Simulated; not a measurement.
# Cd15ZnS16 at 2 levels of theory: results, times and hardware

The system is a periodic cell of composition Cd15ZnS16. A run at the r²SCAN level (32 atoms, 6×6×2 k mesh) finished in 66 s, on 8 threads of an Intel Xeon Platinum 8375C (Ice Lake).

Cell: 32 atoms, space group P3m1, edges of 8.202, 8.202 and 13.362 Å, angles of 90°, 90° and 120°, 24.33 Å³ per atom. Single points with forces, stress and bands on a path, computed with an electronic-structure code. Settings: a 6×6×2 k mesh; no spin polarisation. Each one ran with 8 threads of an Intel Xeon Platinum 8375C (Ice Lake).

| Method | Basis | Gap (eV) | Pressure (GPa) | Largest force (eV/Å) | Wall time | Notes |
| --- | --- | --- | --- | --- | --- | --- |
| PBEsol | PAW, 420 eV | 1.12 | 0.0 | 0.004 | 4.1 min |  |
| r²SCAN | PAW, 500 eV | 1.73 | 1.8 | 0.059 | 66 s | also fields on a grid |

No ratio is drawn from the two times, since the runs differ in settings.

The r²SCAN run was launched with `dft run input.yaml --threads 8 --pin off --max-ram 22528MiB --backend cpu --events-out ev --progress --plain --runs-dir out`.

Each time is the wall time of a single run on a host shared with other jobs, which makes it rough. The program was a development build of December 2026, and later builds may differ in speed. Gaps are read on the k mesh, which can miss the band edges. The results hold for the settings shown, and need not be converged.
